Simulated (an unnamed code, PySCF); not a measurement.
# How long does CCSD(T) take for C7H10N?

C7H10N (SMILES Cc1cccc[n+]1C) has 18 atoms, and is taken here with a charge of +1 and with spin multiplicity 1. A run at the CCSD(T)/def2-SVP level (162 basis functions) needed 54 s in the unnamed code, on 4 threads of an Arm Neoverse V1.

Neighbour distances: C–N 1.36 to 1.48 Å, C–C 1.38 to 1.49 Å, C–H 1.09 to 1.10 Å. Single points, computed with the unnamed code. Each one ran with 4 threads of an Arm Neoverse V1.
- MP2 (def2-TZVPP, 388 functions; 8 frozen orbitals): 14 s; energy −326.58727 hartree, correlation energy −1.32424 hartree
- CCSD(T) (def2-SVP, 162 functions; 8 frozen orbitals): 54 s; energy −326.11006 hartree, correlation energy −1.20065 hartree

No cost ratio is given, since the runs differ in settings.

Another geometry was used too. Neighbour distances: C–N 1.33 to 1.41 Å, C–C 1.34 to 1.47 Å, C–H 1.02 to 1.14 Å. The geometry need not be a minimum. NMR calculation, computed with PySCF 2.14.0 (with in-house routines). Settings: pcSseg-1 (186 functions); density fitting; PBE0. Result: mean C shielding 74.9 ppm, mean H shielding 26.08 ppm, HOMO–LUMO gap 6.11 eV.

Another geometry was used too. Neighbour distances: C–N 1.34 to 1.45 Å, C–C 1.37 to 1.48 Å, C–H 1.08 to 1.09 Å. Single point, run with the unnamed code. Settings: def2-SVP (162 functions); no search from other starts. r²SCAN-D4 took 2.5 s on 4 threads of an Arm Neoverse V1. Result: energy −326.85890 hartree.

The CCSD(T)/def2-SVP run was launched with `dft run input.yaml --threads 4 --pin off --max-ram 7830MiB --events-out events.jsonl --progress --plain --runs-dir runs`.

Times are wall-clock times, each measured once on a shared host, where other jobs can slow it. The unnamed code was a development build of December 2026, and later builds may differ in speed. Unless noted, its times include a search for a lower state from other starts. The results hold for the settings shown, and need not be converged.
